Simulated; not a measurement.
# The cost of calculations on Ga36AlN36

The system is a supercell of composition Ga36AlN36 with a charge of +1 per cell. A run at the HSE06 level (73 atoms, 1×1×1 shifted k mesh) needed 22 s, on one NVIDIA H100 GPU and 4 threads of an AMD EPYC 7R13 (Zen 3). Every run below took under a minute.

Cell: 73 atoms, edges of 9.656, 9.656 and 10.487 Å, angles of 90°, 90° and 120°, 11.60 Å³ per atom. Single points with forces, computed with an electronic-structure code. Settings: a 1×1×1 shifted k mesh; no spin polarisation. Each one ran with one NVIDIA H100 GPU and 4 threads of an AMD EPYC 7R13 (Zen 3).
- r²SCAN (plane waves to 500 eV with PAW (an earlier set)): 3.8 s; gap 1.44 eV, largest force 0.220 eV/Å
- HSE06 (plane waves to 420 eV with PAW (an earlier set)): 22 s; gap 2.09 eV, largest force 0.295 eV/Å

No ratio is drawn from the two times, since the runs differ in settings.

Each time is the wall time of a single run on a shared host, where other jobs can slow it. Other jobs may have used the GPU too. The times of the program are those of a development build of December 2026. Gaps lie between the cell's highest filled and lowest empty level on the k mesh. The 1×1×1 mesh is coarse, and a denser one would cost more. Results belong to these settings; their convergence is not shown here.
